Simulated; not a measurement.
C2H9AsFGa at 2 levels of theory: results, times and hardware

C2H9AsFGa has 14 atoms, and is taken here with a charge of −1 and with spin multiplicity 2. A run at the B97/def2-mTZVP level (156 basis functions) needed 66 s, on 8 threads of an Intel Xeon at 2.5 GHz. Every run below took under five minutes.

Neighbour distances include: Ga–As 2.75 Å, Ga–F 1.80 Å, Ga–C 1.97 Å, As–H 1.51 Å. Single point, computed with an electronic-structure code. Settings: def2-mTZVP (156 functions); unrestricted. B97 took 66 s on 8 threads of an Intel Xeon at 2.5 GHz. Result: energy −4341.98343 hartree.

Another geometry was used too. Neighbour distances include: Ga–As 2.75 Å, Ga–F 1.68 Å, Ga–C 1.87 to 2.12 Å, As–H 1.30 to 1.54 Å. The geometry need not be a minimum. Single point with forces, computed with an electronic-structure code. Settings: aug-cc-pVTZ (463 functions); unrestricted. HF took 3.5 min on 8 threads of an Intel Xeon at 2.5 GHz. Result: energy −4337.90544 hartree.

The B97/def2-mTZVP run was launched with:
    dft run in.yaml --threads 8 --pin off --events-out ev --progress --plain --max-ram 20889MiB

Times are wall-clock times, each measured once on a host shared with other jobs, which makes it rough. The program was a development build of December 2026, and later builds may differ in speed. Unless noted, its times include a search for a lower state from other starts. Results belong to these settings; their convergence is not shown here.
